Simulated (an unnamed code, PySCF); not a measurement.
# C4H8O at 3 levels of theory: results, times and hardware

C4H8O has 13 atoms, and is taken here with a charge of −1 and with spin multiplicity 2. A run at the PBE0-D3(BJ)/ma-def2-TZVP level (223 basis functions) finished in 38 s in PySCF, on 1 thread of an Intel Xeon Platinum 8259CL (Cascade Lake).

Neighbour distances: C–O 1.21 Å, C–C 1.51 to 1.52 Å, C–H 1.10 to 1.11 Å. Single points, computed with PySCF 2.14.0 (with in-house routines). Settings: ma-def2-TZVP (223 functions); unrestricted; density fitting. Hardware for each run: 1 thread of an Intel Xeon Platinum 8259CL (Cascade Lake).
- B97-2: 38 s; energy −232.44384 hartree
- PBE0-D3(BJ): 38 s; energy −232.26475 hartree

The highest filled level lies above zero in at least one run, where the extra charge is then held only by the finite basis.

Another geometry was used too. Neighbour distances: C–O 1.21 Å, C–C 1.51 Å, C–H 1.09 to 1.10 Å. Single point, computed with the unnamed code. Settings: cc-pVTZ-DK (262 functions); restricted open-shell; density fitting; PBEsol-D3(BJ). Result: energy −231.36030 hartree.

Times are wall-clock times, each measured once on a host shared with other jobs, which makes it rough. The unnamed code was a development build of December 2026. Results belong to these settings; their convergence is not shown here.
